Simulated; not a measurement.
# C2H2Al2B at 2 levels of theory: results, times and hardware

C2H2Al2B has 7 atoms, and is taken here with a charge of −1 and with spin multiplicity 1. A run at the r²SCAN-D4/def2-SVPD level (124 basis functions) took 3.3 s, on 2 threads of an Arm Neoverse V1. Every run below took under ten seconds.

Neighbour distances include: Al–Al 2.65 Å, Al–C 2.00 to 2.27 Å, Al–B 2.17 Å, C–C 1.31 Å. No bond of normal length joins C2HAl2B and H, which come within 1.96 Å. Single points, run with an electronic-structure code. Each one ran with 2 threads of an Arm Neoverse V1.
- r²SCAN-D4 (def2-SVPD, 124 functions; no search from other starts): 3.3 s; energy −586.66178 hartree
- HF (STO-3G, 35 functions): 0.14 s; energy −577.85543 hartree

No ratio is drawn from the two times, since the runs differ in settings.

The r²SCAN-D4/def2-SVPD run was launched with `dft run input.yaml --threads 2 --pin off --max-ram 4350MiB --events-out events.jsonl --progress --plain --runs-dir runs`.

Times are wall-clock times, each measured once on a shared host, where other jobs can slow it. The times of the program are those of a development build of December 2026. Unless noted, its times include a search for a lower state from other starts. Results belong to these settings; their convergence is not shown here.
